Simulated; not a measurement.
# How long does RPA@PBE take for TiTe2?

TiTe2 has 3 atoms, and is taken here as neutral and with spin multiplicity 5, which need not be its ground state. A run at the RPA@PBE/def2-TZVP level (145 basis functions) needed 26 s, on 4 threads of an Arm Neoverse V2, building on an earlier run. Every run below took under five minutes.

Neighbour distances: Ti–Te 2.69 Å. Single points, computed with an electronic-structure code. Settings: unrestricted; no search from other starts. Each run used 4 threads of an Arm Neoverse V2.

| Method | Basis | Energy (hartree) | Correlation energy (hartree) | Wall time | Notes |
| --- | --- | --- | --- | --- | --- |
| LDA | def2-TZVP (145 functions) | −1382.67973 | – | 15 s | core potential; started from an earlier run |
| PBE-D4 | def2-TZVP (145 functions) | −1385.26955 | – | 15 s | core potential; started from an earlier run |
| r²SCAN-D4 | def2-TZVP (145 functions) | −1385.68580 | – | 48 s | core potential; started from an earlier run |
| HF | STO-3G (72 functions) | −13934.05859 | – | 13 s |  |
| HSE06-D4 | def2-TZVP (145 functions) | −1385.31896 | – | 31 s | core potential; started from an earlier run |
| PBE0-D4 | def2-TZVP (145 functions) | −1385.33030 | – | 30 s | core potential; started from an earlier run |
| r²SCAN0-D4 | def2-TZVP (145 functions) | −1385.61564 | – | 1.9 min | core potential; started from an earlier run |
| B2PLYP | def2-TZVP (145 functions) | −1384.96785 | – | 76 s | 13 frozen orbitals; core potential; started from an earlier run |
| MP2 | def2-TZVP (145 functions) | −1383.64097 | −1.11668 | 59 s | 13 frozen orbitals; core potential; started from an earlier run |
| RPA@PBE | def2-TZVP (145 functions) | −1384.00812 | −1.65455 | 26 s | 13 frozen orbitals; core potential; started from an earlier run |

No ratio to PBE-D4/def2-TZVP is drawn for the higher levels, because of a start from an earlier run.

The RPA@PBE/def2-TZVP run was launched with `dft run in.yaml --threads 4 --pin off --events-out ev --progress --plain --max-ram 3916MiB`.

Each time is the wall time of a single run on a host shared with other jobs, which makes it rough. The program was a development build of December 2026, and later builds may differ in speed. Results belong to these settings; their convergence is not shown here.
